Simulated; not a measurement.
Timings for SnSiH7S: r²SCAN, CCSD(T) and more

SnSiH7S (SMILES [SiH3][SnH2][SH2+]) has 10 atoms, and is taken here with a charge of +1 and with spin multiplicity 1. A run at the CCSD(T)/def2-SVP level (97 basis functions) finished in 5.4 s, on 2 threads of an Arm Neoverse V1.

Neighbour distances include: Sn–S 2.68 Å, Sn–Si 2.58 Å, Sn–H 1.70 Å, S–H 1.36 Å. Single points, run with an electronic-structure code. Settings: core potential. Hardware for each run: 2 threads of an Arm Neoverse V1.

Method   Basis                       Energy (hartree)  Correlation energy (hartree)  HOMO–LUMO gap (eV)  Wall time  Notes
PBE0     def2-TZVPD (208 functions)  −905.68667        –                             6.42                7.8 s      also forces
MP2      def2-TZVPP (232 functions)  −904.30694        −0.63524                      –                   4.8 s      14 frozen orbitals
CCSD(T)  def2-SVP (97 functions)     −903.84458        −0.42538                      –                   5.4 s      14 frozen orbitals

No ratio to PBE0/def2-TZVPD is drawn for MP2/def2-TZVPP or CCSD(T)/def2-SVP, since the runs differ in settings.

Another geometry was used too. Neighbour distances include: Sn–S 2.68 Å, Sn–Si 2.68 Å, Sn–H 1.72 Å, S–H 1.33 Å. Single point, run with an electronic-structure code. Settings: def2-SVP (97 functions); no search from other starts; core potential. r²SCAN-D4 took 1.9 s on 2 threads of an Arm Neoverse V1. Result: energy −905.71516 hartree.

The CCSD(T)/def2-SVP run was launched with:
    dft run input.yaml --threads 2 --pin off --max-ram 4350MiB --events-out events.jsonl --progress --plain --runs-dir runs

Each time is the wall time of a single run on a host shared with other jobs, which makes it rough. The times of the program are those of a development build of December 2026. Unless noted, its times include a search for a lower state from other starts. The results hold for the settings shown, and need not be converged.
